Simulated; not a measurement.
Timings for ZnSiH3O: r²SCAN and PBE0

ZnSiH3O (SMILES [SiH2+][O][ZnH]) has 6 atoms, and is taken here with a charge of +1 and with spin multiplicity 3, which need not be its ground state. A run at the PBE0/def2-TZVPD level (161 basis functions) needed 41 s, on 1 thread of an Arm Neoverse N1.

Neighbour distances: Zn–O 1.87 Å, Si–O 1.57 Å, Zn–H 1.51 Å, Si–H 1.49 Å. Single point, run with an electronic-structure code. Settings: def2-TZVPD (161 functions); unrestricted. PBE0 took 41 s on 1 thread of an Arm Neoverse N1. Result: energy −2145.08728 hartree.

Another geometry was used too. Neighbour distances: Zn–O 1.87 Å, Si–O 1.54 Å, Zn–H 1.45 Å, Si–H 1.45 Å. Single point, computed with an electronic-structure code. Settings: def2-SVP (78 functions); unrestricted; no search from other starts. r²SCAN-D4 took 13 s on 1 thread of an Arm Neoverse N1. Result: energy −2145.01102 hartree.

The PBE0/def2-TZVPD run was launched with:
    dft run input.yaml --threads 1 --pin off --max-ram 2610MiB --events-out events.jsonl --progress --plain --runs-dir runs

Times are wall-clock times, each measured once on a host shared with other jobs, which makes it rough. The times of the program are those of a development build of December 2026. Unless noted, its times include a search for a lower state from other starts. The results hold for the settings shown, and need not be converged.
